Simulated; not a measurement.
# The cost of calculations on C3H10OS3Zr

C3H10OS3Zr has 18 atoms, and is taken here as neutral and with spin multiplicity 1. A run at the CCSD(T)/def2-TZVPP level (446 basis functions) finished in 32 s, on one NVIDIA H100 GPU and 4 threads of an AMD EPYC 7R13 (Zen 3).

Neighbour distances include: Zr–S 2.41 to 2.44 Å, Zr–O 1.90 Å, Zr–C 2.91 Å, C–S 1.82 to 1.83 Å. Single points, computed with an electronic-structure code. Settings: core potential. Hardware for each run: one NVIDIA H100 GPU and 4 threads of an AMD EPYC 7R13 (Zen 3).

| Method | Basis | Energy (hartree) | Correlation energy (hartree) | HOMO–LUMO gap (eV) | Dipole (D) | Wall time | Notes |
| --- | --- | --- | --- | --- | --- | --- | --- |
| LDA | def2-TZVPP (446 functions) | −1431.63098 | – | 3.11 | – | 3.4 s |  |
| revPBE-D4 | def2-TZVPP (446 functions) | −1437.33437 | – | 3.24 | – | 3.2 s |  |
| B97M-V | def2-TZVPP (446 functions) | −1437.21593 | – | 3.71 | – | 4.0 s |  |
| r²SCAN-D4 | def2-TZVPP (446 functions) | −1437.36606 | – | 3.61 | 2.22 | 6.0 s | also forces |
| HSE06-D4 | def2-TZVPP (446 functions) | −1436.84790 | – | 4.37 | – | 6.0 s |  |
| PBE0-D4 | def2-TZVPP (446 functions) | −1436.88285 | – | 5.14 | – | 6.0 s |  |
| r²SCAN0-D4 | def2-TZVPP (446 functions) | −1437.28858 | – | 5.41 | – | 3.6 s |  |
| B2PLYP | def2-TZVPP (446 functions) | −1436.89319 | – | – | – | 6.0 s | 19 frozen orbitals |
| MP2 | def2-QZVPP (819 functions) | −1435.59765 | −1.82137 | – | – | 9.0 s | 19 frozen orbitals |
| RPA@PBE | def2-TZVPP (446 functions) | −1436.31237 | −2.69872 | – | – | 6.5 s | 19 frozen orbitals |
| CCSD(T) | def2-TZVPP (446 functions) | −1435.54997 | −1.82012 | – | – | 32 s | 19 frozen orbitals |

No ratio to LDA/def2-TZVPP is drawn for the higher levels, because of different settings or a GPU on a shared host.

The CCSD(T)/def2-TZVPP run was launched with `dft run in.yaml --threads 4 --pin off --events-out ev --progress --plain --max-ram 66560MiB --backend cuda --devices 0, --max-vram 37GiB`.

Times are wall-clock times, each measured once on a shared host, where other jobs can slow it. Other jobs may have used the GPU too. The times of the program are those of a development build of December 2026. Unless noted, its times include a search for a lower state from other starts. Results belong to these settings; their convergence is not shown here.
